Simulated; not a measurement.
# V2MoS6: results and run times by method

The system is a periodic cell of composition V2MoS6. A run at the r²SCAN level (9 atoms, 12×6×6 k mesh) took 3.4 min, on 4 threads of an Intel Xeon at 2.7 GHz. Every run below took under five minutes.

Cell: 9 atoms, edges of 3.182, 6.871 and 8.484 Å, angles of 95.4°, 100.8° and 90.3°, 20.15 Å³ per atom. Single points with forces, stress, bands on a path, DOS, Bader charges and populations, computed with an electronic-structure code. Settings: a 12×6×6 k mesh; no spin polarisation. Hardware for each run: 4 threads of an Intel Xeon at 2.7 GHz.
- PBE (plane waves to 420 eV with PAW): 2.6 min; no gap, pressure 0.0 GPa, largest force 0.005 eV/Å
- r²SCAN (plane waves to 500 eV with PAW; also fields on a grid): 3.4 min; no gap, pressure −1.0 GPa, largest force 0.245 eV/Å

No ratio is drawn from the two times, since the runs differ in settings.

The r²SCAN run was launched with `dft run input.yaml --threads 4 --pin off --max-ram 8192MiB --backend cpu --events-out ev --progress --plain --runs-dir out`.

Times are wall-clock times, each measured once on a shared host, where other jobs can slow it. The program was a development build of December 2026, and later builds may differ in speed. Results belong to these settings; their convergence is not shown here.
